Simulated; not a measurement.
# The cost of calculations on C3H11AlS

C3H11AlS (SMILES CCC[SH+][AlH3-]) has 16 atoms, and is taken here as neutral and with spin multiplicity 1. A run at the r²SCAN-D4/def2-SVP level (133 basis functions) needed 3.3 s, on 2 threads of an Arm Neoverse V1.

Neighbour distances include: Al–S 2.47 Å, C–S 1.83 Å, C–C 1.52 Å, S–H 1.33 Å. Single points, computed with an electronic-structure code. Each one ran with 2 threads of an Arm Neoverse V1.

| Method | Basis | Energy (hartree) | HOMO–LUMO gap (eV) | Wall time | Notes |
| --- | --- | --- | --- | --- | --- |
| r²SCAN-D4 | def2-SVP (133 functions) | −761.12136 | 5.88 | 3.3 s | no search from other starts |
| HF | STO-3G (44 functions) | −750.80261 | – | 0.24 s |  |

No ratio is drawn from the two times, since the runs differ in settings.

The r²SCAN-D4/def2-SVP run was launched with `dft run input.yaml --threads 2 --pin off --max-ram 6090MiB --events-out events.jsonl --progress --plain --runs-dir runs`.

Times are wall-clock times, each measured once on a host shared with other jobs, which makes it rough. The program was a development build of December 2026, and later builds may differ in speed. Unless noted, its times include a search for a lower state from other starts. Results belong to these settings; their convergence is not shown here.
